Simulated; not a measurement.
# The cost of calculations on WHO

WHO has 3 atoms, and is taken here as neutral and with spin multiplicity 6, which need not be its ground state. A run at the CCSD(T)/def2-QZVPP level (168 basis functions) needed 10 s, on one NVIDIA H100 GPU and 2 threads of an AMD EPYC 7R13 (Zen 3). Every run below took under five minutes.

Neighbour distances: W–O 1.92 Å, O–H 0.96 Å. Single points, run with an electronic-structure code. Settings: unrestricted; core potential.

| Method | Basis | Energy (hartree) | Correlation energy (hartree) | Wall time | Hardware | Notes |
| --- | --- | --- | --- | --- | --- | --- |
| PBE | def2-SVP (51 functions) | −142.70501 | – | 3.2 s | 1 thread, Arm Neoverse V2 |  |
| r²SCAN | def2-SVP (51 functions) | −142.75520 | – | 8.5 s | 1 thread, Arm Neoverse V2 |  |
| HF | def2-SVP (51 functions) | −141.75651 | – | 0.57 s | 1 thread, Arm Neoverse V2 |  |
| B3LYP | def2-SVP (51 functions) | −142.76467 | – | 2.5 s | 1 thread, Arm Neoverse V2 |  |
| PBE0 | def2-SVP (51 functions) | −142.66071 | – | 2.6 s | 1 thread, Arm Neoverse V2 |  |
| ωB97M-V | def2-SVP (51 functions) | −142.62552 | – | 14 s | 1 thread, Arm Neoverse V2 |  |
| PBE-QIDH | def2-SVP (51 functions) | −142.42871 | – | 2.8 s | 1 thread, Arm Neoverse V2 | 5 frozen orbitals |
| RPA@PBE | def2-SVP (51 functions) | −142.16545 | −0.44193 | 6.0 s | 1 thread, Arm Neoverse V2 | 5 frozen orbitals |
| CCSD(T) | def2-SVP (51 functions) | −142.03831 | −0.28179 | 3.8 s | 1 thread, Arm Neoverse V2 | 5 frozen orbitals |
| CCSD(T) | def2-QZVPP (168 functions) | −142.26493 | −0.38793 | 10 s | 1 × NVIDIA H100 + 2 threads, AMD EPYC 7R13 (Zen 3) | 5 frozen orbitals |
| CCSDT(Q) | def2-SVP (51 functions) | −142.03959 | −0.28308 | 60 s | 1 thread, Arm Neoverse V2 | 5 frozen orbitals |

No ratio to PBE/def2-SVP is drawn for the higher levels, because of different hardware or settings or searches for a lower state. CCSDT(Q)/def2-SVP lies 1.28 millihartree below CCSD(T)/def2-SVP.

The CCSD(T)/def2-QZVPP run was launched with `dft run in.yaml --threads 2 --pin off --events-out ev --progress --plain --max-ram 16896MiB --backend cuda --devices 0, --max-vram 18GiB`.

Each time is the wall time of a single run on a host shared with other jobs, which makes it rough. Other jobs may have used the GPU too. The program was a development build of December 2026, and later builds may differ in speed. Unless noted, its times include a search for a lower state from other starts. The results hold for the settings shown, and need not be converged.
